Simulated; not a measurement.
# Timings for BSi48C48: PBE, HSE06 and more

The system is a supercell of composition BSi48C48 with a charge of +2 per cell. A run at the HSE06 level (97 atoms, 1×1×1 shifted k mesh) needed 12 min, on 7 threads of an Arm Neoverse V2.

Cell: 97 atoms, edges of 9.234, 10.663 and 10.076 Å, angles of 90°, 10.23 Å³ per atom. Single points with forces, populations and analysis of states, run with an electronic-structure code. Settings: a 1×1×1 shifted k mesh; spin-polarised; symmetry off.

| Method | Basis | Gap (eV) | Largest force (eV/Å) | Net moment (μB) | Wall time | Hardware |
| --- | --- | --- | --- | --- | --- | --- |
| LDA | PAW, 420 eV | 0.46 | 0.181 | 1.00 | 4.5 s | 1 × NVIDIA H100 + 4 threads, AMD EPYC 7R13 (Zen 3) |
| PBE | PAW, 420 eV | 0.71 | 0.056 | 1.00 | 5.3 s | 1 × NVIDIA H100 + 4 threads, AMD EPYC 7R13 (Zen 3) |
| r²SCAN | PAW, 500 eV | 1.29 | 0.113 | 1.00 | 9.7 s | 1 × NVIDIA H100 + 4 threads, AMD EPYC 7R13 (Zen 3) |
| HSE06 | PAW, 420 eV | – | 0.090 | – | 12 min | 7 threads, Arm Neoverse V2 |
| PBE0 | PAW, 420 eV | – | 0.095 | – | 56 s | 1 × NVIDIA H100 + 4 threads, AMD EPYC 7R13 (Zen 3) |

No ratio to PBE is drawn for r²SCAN, HSE06 or PBE0, because of different hardware or settings or searches for a lower state. At one k point in this cell, the results of HSE06 and PBE0 may be off.

The HSE06 run was launched with `dft run in.yaml --threads 7 --pin off --max-ram 13300MiB --runs-dir r --events-out ev --progress --plain`.

Times are wall-clock times, each measured once on a host shared with other jobs, which makes it rough. Other jobs may have used the GPU too. The times of the program are those of a development build of December 2026. With spin, its times can include a search for a lower state. Gaps lie between the cell's highest filled and lowest empty level on the k mesh. The results hold for the settings shown, and need not be converged.
